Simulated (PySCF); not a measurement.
# What B97-2 and PBE0 cost for C5H11NO2

C5H11NO2 (SMILES CNC(=O)CCOC) has 19 atoms, and is taken here as neutral and with spin multiplicity 1. An NMR calculation at the PBE0/pcSseg-1 level (191 basis functions) needed 27 s in PySCF, on 1 thread of an Arm Neoverse V2. Every run below took under a minute.

Neighbour distances include: C–O 1.21 to 1.41 Å, C–N 1.35 to 1.44 Å, C–C 1.53 Å, N–H 1.01 Å. NMR calculations with field gradients, run with PySCF 2.14.0 (with in-house routines). Settings: pcSseg-1 (191 functions); density fitting. Each run used 1 thread of an Arm Neoverse V2.

| Method | Mean C shielding (ppm) | Mean H shielding (ppm) | HOMO–LUMO gap (eV) | Wall time | Notes |
| --- | --- | --- | --- | --- | --- |
| B97-2 | 111.9 | 28.37 | 7.72 | 28 s | continuum solvent, cyclohexane |
| PBE0 | 112.1 | 28.33 | 7.91 | 27 s |  |

No ratio is drawn from the two times, since the runs differ in settings.

Times are wall-clock times, each measured once on a host shared with other jobs, which makes it rough. The results hold for the settings shown, and need not be converged.
